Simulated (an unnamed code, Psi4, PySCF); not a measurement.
CH3F: results and run times by method

CH3F (SMILES CF) has 5 atoms, and is taken here as neutral and with spin multiplicity 1. A run at the CCSD(T)/def2-TZVPP level (104 basis functions) took 15 s in the unnamed code, on 1 thread of an Arm Neoverse V1.

Neighbour distances: C–F 1.38 Å, C–H 1.09 Å. Single points, run with the unnamed code.

Method         Basis                       Energy (hartree)  Correlation energy (hartree)  HOMO–LUMO gap (eV)  Wall time  Hardware                   Notes
BLYP           def2-TZVPP (104 functions)  −139.77159        –                             8.67                3.9 s      1 thread, Arm Neoverse V1
PBE            def2-TZVPP (104 functions)  −139.64757        –                             8.77                3.6 s      1 thread, Arm Neoverse V1
r²SCAN         def2-TZVPP (104 functions)  −139.73213        –                             9.99                5.7 s      1 thread, Arm Neoverse V1
HF             def2-TZVPP (104 functions)  −139.10222        –                             18.57               2.2 s      1 thread, Arm Neoverse V1
B3LYP          def2-TZVPP (104 functions)  −139.80813        –                             10.85               3.9 s      1 thread, Arm Neoverse V1
HSE06          def2-TZVPP (104 functions)  −139.64826        –                             10.71               4.2 s      1 thread, Arm Neoverse V1
PBE0           def2-TZVPP (104 functions)  −139.65488        –                             11.49               3.9 s      1 thread, Arm Neoverse V1
B2PLYP         def2-TZVPP (104 functions)  −139.70948        –                             –                   5.4 s      1 thread, Arm Neoverse V1  2 frozen orbitals
MP2            def2-TZVPP (104 functions)  −139.53434        −0.43212                      –                   2.5 s      1 thread, Arm Neoverse V1  2 frozen orbitals
RPA@PBE        def2-TZVPP (104 functions)  −139.77197        −0.69159                      –                   7.2 s      1 thread, Arm Neoverse V1  2 frozen orbitals
MRCISD+Q(4,4)  def2-TZVP (80 functions)    −139.55114        –                             –                   26 s       1 thread, Arm Neoverse N1
CCSD(T)        def2-TZVPP (104 functions)  −139.56407        −0.46185                      –                   15 s       1 thread, Arm Neoverse V1  2 frozen orbitals
CCSDT          STO-3G (13 functions)       −137.26274        −0.09433                      –                   0.16 s     1 thread, Arm Neoverse V1  2 frozen orbitals
CCSDT(Q)       STO-3G (13 functions)       −137.26277        −0.09436                      –                   0.18 s     1 thread, Arm Neoverse V1  2 frozen orbitals
CCSDTQ         STO-3G (13 functions)       −137.26277        −0.09436                      –                   2.6 s      1 thread, Arm Neoverse V1  2 frozen orbitals
full CI        STO-3G (13 functions)       −137.26277        –                             –                   0.48 s     1 thread, Arm Neoverse V1  2 frozen orbitals

At the same numerical settings on the same kind of machine, B2PLYP/def2-TZVPP took about 1.5 times as long as PBE/def2-TZVPP, MP2/def2-TZVPP about 0.69 times and RPA@PBE/def2-TZVPP about 2.0 times. A ratio under one can come from fewer iterations or a quieter host. No ratio to PBE/def2-TZVPP is drawn for some of the others, since the runs differ in hardware or settings. MP2/def2-TZVPP gives 94 % of the correlation energy of CCSD(T)/def2-TZVPP.

Neighbour distances at the start: C–F 1.38 Å, C–H 1.09 Å. Geometry optimisations, run with the unnamed code.

Method     Basis                       Energy (hartree)  Correlation energy (hartree)  Dipole (D)  Wall time  Hardware                                                 Notes
PBE-D4     def2-TZVPP (104 functions)  −139.64894        –                             1.74        6.1 s      2 threads, Intel Xeon Platinum 8375C (Ice Lake)
r²SCAN-D4  def2-TZVPP (104 functions)  −139.73244        –                             1.78        9.5 s      2 threads, Intel Xeon Platinum 8375C (Ice Lake)
B3LYP-D4   def2-TZVPP (104 functions)  −139.80990        –                             1.85        6.1 s      2 threads, Intel Xeon Platinum 8375C (Ice Lake)
B2PLYP     def2-TZVPP (104 functions)  −139.70958        –                             –           16 s       2 threads, Intel Xeon Platinum 8375C (Ice Lake)          2 frozen orbitals
MP2        def2-TZVPP (104 functions)  −139.53443        −0.43218                      –           26 s       2 threads, Intel Xeon at 2.5 GHz (Skylake/Cascade Lake)  2 frozen orbitals
CCSD(T)    cc-pV(T+d)Z                 −139.55793        −0.46352                      –           63 s       4 threads, AMD EPYC (Zen 3)                              2 frozen orbitals

No ratio to PBE-D4/def2-TZVPP is drawn for the higher levels, because of different hardware or settings or possibly different numbers of steps.

Neighbour distances: C–F 1.38 Å, C–H 1.09 Å. Single points, computed with Psi4 1.11. Settings: def2-TZVPP (104 functions).

Method  Energy (hartree)  Correlation energy (hartree)  HOMO–LUMO gap (eV)  Dipole (D)  Notes
PBE     −139.64757        –                             8.77                1.67
r²SCAN  −139.73213        –                             9.98                1.73        also forces
HF      −139.10222        –                             18.57               2.02        also forces
B3LYP   −139.80813        –                             10.85               1.80
B2PLYP  −139.70947        –                             –                   –           2 frozen orbitals; density fitting for correlation
MP2     −139.53434        −0.43212                      –                   –           2 frozen orbitals
MP3     −139.54697        −0.44475                      –                   –           2 frozen orbitals
CCSD    −139.55110        −0.44888                      –                   –           2 frozen orbitals

MP2 gives 96 % of the correlation energy of CCSD.

The geometry is the same as just above. Single points, computed with PySCF 2.14.0.

Method    Basis                       Energy (hartree)  Correlation energy (hartree)  HOMO–LUMO gap (eV)  Dipole (D)  Notes
PBE       def2-TZVPP (104 functions)  −139.64757        –                             8.77                1.67
r²SCAN    def2-TZVPP (104 functions)  −139.73213        –                             9.98                1.73
B3LYP     def2-TZVPP (104 functions)  −139.80813        –                             10.85               1.80
B2PLYP    def2-TZVPP (104 functions)  −139.70948        –                             –                   –           2 frozen orbitals
MP2       STO-3G (13 functions)       −137.23621        −0.06779                      –                   –           2 frozen orbitals
CISD      STO-3G (13 functions)       −137.25867        −0.09025                      –                   –           2 frozen orbitals
CCSD(T)   def2-TZVPP (104 functions)  −139.56407        −0.46185                      –                   –           2 frozen orbitals
CCSDT(Q)  STO-3G (13 functions)       −137.26277        −0.09436                      –                   –           2 frozen orbitals

The CCSD(T)/def2-TZVPP (unnamed code) run was launched with:
    dft run in.yaml --threads 1 --pin off --max-ram 3480MiB --events-out events.jsonl --progress --plain --runs-dir runs

Each time is the wall time of a single run on a host shared with other jobs, which makes it rough. The unnamed code was a development build of December 2026, and later builds may differ in speed. Unless noted, its times include a search for a lower state from other starts. The results hold for the settings shown, and need not be converged.
